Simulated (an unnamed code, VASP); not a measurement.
# How long does r²SCAN take for Gd2CuO4?

The system is a crystal of composition Gd2CuO4. A relaxation at fixed volume at the r²SCAN level (7 atoms, 10×10×10 k mesh) needed 3.3 min in the unnamed code, on 4 threads of an Arm Neoverse V2.

Starting cell: 7 atoms, space group I4/mmm, edges of 6.589 Å, angles of 145.5°, 145.5° and 49.6°, 13.05 Å³ per atom. Relaxation at fixed volume, computed with the unnamed code. Further output: populations. Settings: plane waves to 500 eV with PAW; a 10×10×10 k mesh; spin-polarised. r²SCAN took 3.3 min on 4 threads of an Arm Neoverse V2. Result: no gap, net moment 13.97 μB.

Another cell: 7 atoms, space group I4/mmm, edges of 6.531 Å, angles of 145.2°, 145.2° and 50°, 12.88 Å³ per atom. Single point with forces, stress and populations, computed with VASP 6.6.1. Settings: plane waves to 600 eV with PAW (Cu, Gd, O); a 6×6×6 k mesh; spin-polarised; PBE+U (U = 6 eV on Gd, 4 eV on Cu). Result: no gap, pressure 1.0 GPa, largest force 0.022 eV/Å, net moment 13.50 μB.

The r²SCAN run was launched with `dft run input.yaml --threads 4 --pin off --max-ram 8192MiB --backend cpu --events-out ev --progress --plain --runs-dir out`.

Each time is the wall time of a single run on a shared host, where other jobs can slow it. The times of the unnamed code are those of a development build of December 2026. With spin, its times can include a search for a lower state. The results hold for the settings shown, and need not be converged.
